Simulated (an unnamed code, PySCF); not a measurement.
# C3H4F: results and run times by method

C3H4F (SMILES C[C+]=CF) has 8 atoms, and is taken here with a charge of +1 and with spin multiplicity 1.

Neighbour distances: C–F 1.30 Å, C–C 1.28 to 1.38 Å, C–H 1.10 to 1.11 Å. Single points, computed with the unnamed code. Each one ran with 2 threads of an AMD EPYC (Zen 3).

| Method | Basis | Energy (hartree) | Wall time | Notes |
| --- | --- | --- | --- | --- |
| r²SCAN-D4 | def2-SVP (76 functions) | −215.86363 | 2.5 s | no search from other starts |
| HF | STO-3G (24 functions) | −212.21216 | 0.65 s |  |

No ratio is drawn from the two times, since the runs differ in settings.

Neighbour distances: C–F 1.30 Å, C–C 1.28 to 1.38 Å, C–H 1.10 to 1.11 Å. Single point, computed with PySCF 2.14.0 (with in-house routines). Settings: def2-TZVP (148 functions); density fitting. M06-2X result: energy −216.13584 hartree, HOMO–LUMO gap 6.85 eV.

The r²SCAN-D4/def2-SVP run was launched with `dft run input.yaml --threads 2 --pin off --max-ram 4350MiB --events-out events.jsonl --progress --plain --runs-dir runs`.

Times are wall-clock times, each measured once on a shared host, where other jobs can slow it. The times of the unnamed code are those of a development build of December 2026. Unless noted, its times include a search for a lower state from other starts. The results hold for the settings shown, and need not be converged.
